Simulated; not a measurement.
# How long does HSE06 take for Si96C95?

The system is a supercell of composition Si96C95. A run at the HSE06 level (191 atoms, 1×1×1 shifted k mesh) needed 1.9 min, on one NVIDIA GB300 GPU and 8 threads of an Arm Neoverse V2. Every run below took under five minutes.

Cell: 191 atoms, edges of 12.312, 15.994 and 10.076 Å, angles of 90°, 10.39 Å³ per atom. Single points with forces, populations and analysis of states, computed with an electronic-structure code. Settings: a 1×1×1 shifted k mesh; no spin polarisation; symmetry off. Each one ran with one NVIDIA GB300 GPU and 8 threads of an Arm Neoverse V2.

| Method | Basis | Gap (eV) | Largest force (eV/Å) | Wall time |
| --- | --- | --- | --- | --- |
| r²SCAN | PAW, 500 eV | 1.42 | 0.182 | 12 s |
| HSE06 | PAW, 420 eV | 1.90 | 0.233 | 1.9 min |

No cost ratio is given, since the runs differ in settings.

The HSE06 run was launched with `dft run in.yaml --threads 8 --pin off --max-ram 118750MiB --runs-dir r --events-out ev --progress --plain --backend cuda --devices 0,`.

Each time is the wall time of a single run on a shared host, where other jobs can slow it. Other jobs may have used the GPU too. The times of the program are those of a development build of December 2026. Gaps lie between the cell's highest filled and lowest empty level on the k mesh. Results belong to these settings; their convergence is not shown here.
